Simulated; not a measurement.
# How long does RPA@PBE take for Ga2N?

Ga2N has 3 atoms, and is taken here with a charge of +1 and with spin multiplicity 1. A run at the RPA@PBE/def2-TZVP level (127 basis functions) finished in 1.4 s, on 4 threads of an Arm Neoverse V2, building on an earlier run.

Neighbour distances: Ga–N 1.76 Å. Single points, run with an electronic-structure code. Settings: no search from other starts. Each run used 4 threads of an Arm Neoverse V2.

| Method | Basis | Energy (hartree) | Correlation energy (hartree) | HOMO–LUMO gap (eV) | Wall time | Notes |
| --- | --- | --- | --- | --- | --- | --- |
| PBE-D4 | def2-TZVP (127 functions) | −3903.52771 | – | 0.70 | 0.70 s | started from an earlier run |
| r²SCAN-D4 | def2-TZVP (127 functions) | −3904.09723 | – | 0.88 | 1.9 s | started from an earlier run; also forces |
| HF | STO-3G (41 functions) | −3855.23293 | – | 6.29 | 0.35 s |  |
| BHLYP-D4 | def2-TZVP (127 functions) | −3904.06237 | – | 4.12 | 1.1 s | started from an earlier run |
| r²SCANh-D4 | def2-TZVP (127 functions) | −3904.06554 | – | 1.59 | 1.9 s | started from an earlier run |
| ωB97M-V | def2-TZVP (127 functions) | −3903.91496 | – | 6.14 | 4.8 s | started from an earlier run |
| MP2 | def2-TZVP (127 functions) | −3901.24831 | −0.62384 | – | 1.9 s | 19 frozen orbitals; started from an earlier run |
| RPA@PBE | def2-TZVP (127 functions) | −3901.48064 | −0.91946 | – | 1.4 s | 19 frozen orbitals; started from an earlier run |

No ratio to PBE-D4/def2-TZVP is drawn for the higher levels, because of different settings or a start from an earlier run.

The RPA@PBE/def2-TZVP run was launched with `dft run in.yaml --threads 4 --pin off --events-out ev --progress --plain --max-ram 3916MiB`.

Each time is the wall time of a single run on a host shared with other jobs, which makes it rough. The program was a development build of December 2026, and later builds may differ in speed. Results belong to these settings; their convergence is not shown here.
